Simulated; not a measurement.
BeBSiH2OF: results and run times by method

BeBSiH2OF has 7 atoms, and is taken here as neutral and with spin multiplicity 1. A run at the r²SCAN-D4/def2-SVP level (79 basis functions) needed 1.2 s, on 2 threads of an Arm Neoverse V1. Every run below took under ten seconds.

Neighbour distances include: Si–F 1.66 Å, Be–Si 2.09 Å, B–O 1.30 Å, Be–O 1.42 Å. Single points, computed with an electronic-structure code. Each one ran with 2 threads of an Arm Neoverse V1.

Method     Basis                    Energy (hartree)  Wall time  Notes
r²SCAN-D4  def2-SVP (79 functions)  −505.00493        1.2 s      no search from other starts
HF         STO-3G (31 functions)    −497.54169        0.18 s

No cost ratio is given, since the runs differ in settings.

The r²SCAN-D4/def2-SVP run was launched with:
    dft run input.yaml --threads 2 --pin off --max-ram 4350MiB --events-out events.jsonl --progress --plain --runs-dir runs

Each time is the wall time of a single run on a host shared with other jobs, which makes it rough. The times of the program are those of a development build of December 2026. Unless noted, its times include a search for a lower state from other starts. The results hold for the settings shown, and need not be converged.
